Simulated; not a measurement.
# TiN at 11 levels of theory: results, times and hardware

TiN has 2 atoms, and is taken here with a charge of +1 and with spin multiplicity 5, which need not be its ground state. A run at the CCSD(T)/def2-QZVPP level (150 basis functions) finished in 98 s, on one NVIDIA H100 GPU and 2 threads of an AMD EPYC 7R13 (Zen 3).

Neighbour distances: Ti–N 1.65 Å. Single points, computed with an electronic-structure code. Settings: unrestricted.

| Method | Basis | Energy (hartree) | Correlation energy (hartree) | Wall time | Hardware | Notes |
| --- | --- | --- | --- | --- | --- | --- |
| PBE | def2-SVP (45 functions) | −903.27733 | – | 15 s | 1 thread, AMD EPYC 7R13 (Zen 3) |  |
| r²SCAN | def2-SVP (45 functions) | −903.51132 | – | 27 s | 1 thread, AMD EPYC 7R13 (Zen 3) |  |
| HF | def2-SVP (45 functions) | −902.33370 | – | 7.0 s | 1 thread, AMD EPYC 7R13 (Zen 3) |  |
| B3LYP | def2-SVP (45 functions) | −903.57795 | – | 4.4 s | 1 thread, AMD EPYC 7R13 (Zen 3) |  |
| PBE0 | def2-SVP (45 functions) | −903.30503 | – | 2.9 s | 1 thread, AMD EPYC 7R13 (Zen 3) |  |
| ωB97M-V | def2-SVP (45 functions) | −903.49336 | – | 22 s | 1 thread, AMD EPYC 7R13 (Zen 3) |  |
| PBE-QIDH | def2-SVP (45 functions) | −903.05874 | – | 23 s | 1 thread, AMD EPYC 7R13 (Zen 3) | 10 frozen orbitals |
| RPA@PBE | def2-SVP (45 functions) | −902.59897 | −0.30912 | 14 s | 1 thread, AMD EPYC 7R13 (Zen 3) | 10 frozen orbitals |
| CCSD(T) | def2-SVP (45 functions) | −902.50089 | −0.16883 | 30 s | 1 thread, AMD EPYC 7R13 (Zen 3) | 10 frozen orbitals |
| CCSD(T) | def2-QZVPP (150 functions) | −902.75236 | −0.22152 | 98 s | 1 × NVIDIA H100 + 2 threads, AMD EPYC 7R13 (Zen 3) | 10 frozen orbitals |
| CCSDT(Q) | def2-SVP (45 functions) | −902.50420 | −0.17213 | 63 s | 1 thread, AMD EPYC 7R13 (Zen 3) | 10 frozen orbitals |
| CCSDTQ | def2-SVP (45 functions) | −902.50390 | −0.17184 | 1.7 min | 1 × NVIDIA H100 + 2 threads, AMD EPYC 7R13 (Zen 3) | 10 frozen orbitals |

No ratio to PBE/def2-SVP is drawn for the higher levels, because of different hardware or settings or searches for a lower state. Some correlated runs don't start from the lowest Hartree–Fock determinant. CCSDTQ/def2-SVP lies 3.01 millihartree below CCSD(T)/def2-SVP. The T1 diagnostic reaches 0.069, so coupled cluster is less dependable here than usual.

The CCSD(T)/def2-QZVPP run was launched with `dft run in.yaml --threads 2 --pin off --events-out ev --progress --plain --max-ram 23808MiB --backend cuda --devices 0, --max-vram 18GiB`.

Times are wall-clock times, each measured once on a host shared with other jobs, which makes it rough. Other jobs may have used the GPU too. The times of the program are those of a development build of December 2026. Unless noted, its times include a search for a lower state from other starts. The results hold for the settings shown, and need not be converged.
